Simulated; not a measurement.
# Timings for GeNH4ClF2: PBE and r²SCAN

GeNH4ClF2 has 9 atoms, and is taken here as neutral and with spin multiplicity 1. A geometry optimisation at the r²SCAN/def2-SVP level (112 basis functions) took 21 s, on 4 threads of an Arm Neoverse V2. Every run below took under a minute.

Neighbour distances at the start: Ge–Cl 2.13 Å, Ge–F 1.72 Å, Ge–H 1.54 Å, N–H 1.02 to 1.04 Å. No bond of normal length joins GeHClF2 and NH3, which come within 1.87 Å. Geometry optimisation, computed with an electronic-structure code. Settings: def2-SVP (112 functions). r²SCAN took 21 s on 4 threads of an Arm Neoverse V2. Result: energy −2793.40265 hartree, dipole 2.13 D.

Neighbour distances at the start: Ge–Cl 2.15 Å, Ge–F 1.74 to 1.75 Å, Ge–H 1.54 Å, N–H 1.03 to 1.04 Å. No bond of normal length joins GeHClF2 and NH3, which come within 1.87 Å. Geometry optimisation, run with an electronic-structure code. Settings: def2-SVP (112 functions). PBE took 23 s on 2 threads of an Arm Neoverse V1. Result: energy −2792.78546 hartree, dipole 2.04 D.

The r²SCAN run was launched with `dft run input.yaml --threads 4 --pin off --max-ram 5120MiB --backend cpu --events-out ev --progress --plain --runs-dir out`.

Times are wall-clock times, each measured once on a host shared with other jobs, which makes it rough. The times of the program are those of a development build of December 2026. Unless noted, its times include a search for a lower state from other starts. The results hold for the settings shown, and need not be converged.
